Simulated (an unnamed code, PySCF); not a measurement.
The cost of calculations on CHBr3

CHBr3 has 5 atoms, and is taken here with a charge of −1 and with spin multiplicity 2. A run at the ωB97X-D3(BJ)/ma-def2-TZVP level (197 basis functions) needed 17 s in PySCF, on 1 thread of an Intel Xeon Platinum 8559C (Emerald Rapids).

Neighbour distances: C–Br 1.92 to 1.93 Å, C–H 1.09 Å. Single points, run with PySCF 2.14.0 (with in-house routines). Settings: unrestricted; density fitting. Each one ran with 1 thread of an Intel Xeon Platinum 8559C (Emerald Rapids).

Method        Basis                         Energy (hartree)  Wall time
M06           ma-def2-SVP (131 functions)   −7759.89177       13 s
ωB97X-D3(BJ)  ma-def2-TZVP (197 functions)  −7760.94159       17 s

No cost ratio is given, since the runs differ in settings. The highest filled level lies above zero in at least one run, where the extra charge is then held only by the finite basis.

Another geometry was used too. Neighbour distances: C–Br 1.92 Å, C–H 1.08 Å. Single point, run with the unnamed code. Settings: pcseg-2 (173 functions); unrestricted; density fitting; r²SCAN. Result: energy −7761.23408 hartree.

The r²SCAN/pcseg-2 run was launched with:
    dft run molecule.yaml --threads 1 --pin off --max-ram 3480MiB --events-out events.jsonl --progress --plain --runs-dir runs

Each time is the wall time of a single run on a host shared with other jobs, which makes it rough. The unnamed code was a development build of December 2026. Results belong to these settings; their convergence is not shown here.
